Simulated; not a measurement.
# How long does RPA@PBE take for Hf2Se4?

Hf2Se4 has 6 atoms, and is taken here with a charge of +1 and with spin multiplicity 2. A run at the RPA@PBE/def2-TZVP level (272 basis functions) finished in 39 s, on 4 threads of an Arm Neoverse V1, building on an earlier run.

Neighbour distances: Hf–Hf 2.86 Å, Hf–Se 2.53 to 3.17 Å, Se–Se 2.44 Å. Single points, computed with an electronic-structure code. Settings: def2-TZVP (272 functions); unrestricted; no search from other starts; core potential; started from an earlier run. Each run used 4 threads of an Arm Neoverse V1.

| Method | Energy (hartree) | Correlation energy (hartree) | Wall time | Notes |
| --- | --- | --- | --- | --- |
| BLYP-D4 | −9702.40045 | – | 20 s |  |
| PBE-D4 | −9700.90210 | – | 19 s | also forces |
| r²SCAN-D4 | −9702.28158 | – | 42 s |  |
| B3LYP-D4 | −9702.43979 | – | 33 s |  |
| BHLYP-D4 | −9702.01201 | – | 40 s |  |
| PBE0-D4 | −9701.12500 | – | 36 s |  |
| MP2 | −9695.97669 | −1.63659 | 47 s | 36 frozen orbitals |
| RPA@PBE | −9696.55989 | −2.35009 | 39 s | 36 frozen orbitals |

No ratio to PBE-D4 is drawn for the higher levels, since the runs differ in settings.

The RPA@PBE run was launched with `dft run in.yaml --threads 4 --pin off --events-out ev --progress --plain --max-ram 4787MiB`.

Each time is the wall time of a single run on a shared host, where other jobs can slow it. The times of the program are those of a development build of December 2026. The results hold for the settings shown, and need not be converged.
